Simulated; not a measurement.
How long does HSE06 take for Ti35FeO72?

The system is a supercell of composition Ti35FeO72. A run at the HSE06 level (108 atoms, 1×1×1 shifted k mesh) needed 99 s, on one NVIDIA GB200 GPU and 8 threads of an Arm Neoverse V2.

Cell: 108 atoms, edges of 11.311, 11.311 and 9.548 Å, angles of 90°, 11.31 Å³ per atom. Single points with forces, populations and analysis of states, computed with an electronic-structure code. Settings: a 1×1×1 shifted k mesh; no spin polarisation; symmetry off. Each run used one NVIDIA GB200 GPU and 8 threads of an Arm Neoverse V2.

Method  Basis        Gap (eV)  Largest force (eV/Å)  Wall time
r²SCAN  PAW, 500 eV  none      0.104                 6.3 s
HSE06   PAW, 420 eV  2.34      0.370                 99 s

No ratio is drawn from the two times, since the runs differ in settings.

The HSE06 run was launched with:
    dft run in.yaml --threads 8 --pin off --max-ram 118750MiB --runs-dir r --events-out ev --progress --plain --backend cuda --devices 0, --max-vram 170GiB

Each time is the wall time of a single run on a host shared with other jobs, which makes it rough. Other jobs may have used the GPU too. The times of the program are those of a development build of December 2026. Gaps lie between the cell's highest filled and lowest empty level on the k mesh. The 1×1×1 mesh is coarse, and a denser one would cost more. The results hold for the settings shown, and need not be converged.
